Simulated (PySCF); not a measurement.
# Timings for CH7BFP: PBE, B3LYP and more

CH7BFP (SMILES FC[BH2-][PH3+]) has 11 atoms, and is taken here as neutral and with spin multiplicity 1. An NMR calculation at the B3LYP/pcSseg-2 level (249 basis functions) needed 20 s in PySCF, on 1 thread of an Arm Neoverse V1. Every run below took under a minute.

Neighbour distances include: B–P 1.94 Å, C–F 1.40 Å, B–C 1.61 Å, P–H 1.41 to 1.42 Å. NMR calculations, computed with PySCF 2.14.0 (with in-house routines). Settings: pcSseg-2 (249 functions); density fitting.
- BP86: 33 s on 1 thread of an Arm Neoverse V1; mean C shielding 91.2 ppm, mean H shielding 27.50 ppm, HOMO–LUMO gap 5.90 eV
- PBE: 30 s on 1 thread of an Arm Neoverse V1; mean C shielding 90.9 ppm, mean H shielding 27.43 ppm, HOMO–LUMO gap 5.83 eV
- B3LYP: 20 s on 1 thread of an Arm Neoverse V1; mean C shielding 92.4 ppm, mean H shielding 27.77 ppm, HOMO–LUMO gap 7.63 eV
- PBE0: 22 s on 1 thread of an Arm Neoverse V2; mean C shielding 99.2 ppm, mean H shielding 27.62 ppm, HOMO–LUMO gap 8.15 eV

At the same numerical settings on the same kind of machine, B3LYP took about 0.66 times as long as PBE. A ratio under one can come from fewer iterations or a quieter host. No ratio to PBE is drawn for PBE0, since the runs differ in hardware.

Each time is the wall time of a single run on a host shared with other jobs, which makes it rough. Results belong to these settings; their convergence is not shown here.
